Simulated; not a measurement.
# C2H8AlBrGe at 2 levels of theory: results, times and hardware

C2H8AlBrGe (SMILES [GeH3][CH2][AlH-]1[CH2][Br+]1) has 13 atoms, and is taken here as neutral and with spin multiplicity 1. A run at the r²SCAN-D4/def2-SVP level (150 basis functions) finished in 6.3 s, on 2 threads of an Intel Xeon at 2.5 GHz (Skylake/Cascade Lake). Every run below took under ten seconds.

Neighbour distances include: Al–Br 2.47 Å, C–Br 2.03 Å, Ge–C 1.97 Å, Al–C 1.97 to 2.01 Å. Single points, computed with an electronic-structure code. Hardware for each run: 2 threads of an Intel Xeon at 2.5 GHz (Skylake/Cascade Lake).
- r²SCAN-D4 (def2-SVP, 150 functions; no search from other starts): 6.3 s; energy −4973.80513 hartree, HOMO–LUMO gap 5.09 eV
- HF (STO-3G, 63 functions): 1.5 s; energy −4914.94900 hartree

No cost ratio is given, since the runs differ in settings.

The r²SCAN-D4/def2-SVP run was launched with `dft run input.yaml --threads 2 --pin off --max-ram 5220MiB --events-out events.jsonl --progress --plain --runs-dir runs`.

Times are wall-clock times, each measured once on a shared host, where other jobs can slow it. The times of the program are those of a development build of December 2026. Unless noted, its times include a search for a lower state from other starts. Results belong to these settings; their convergence is not shown here.
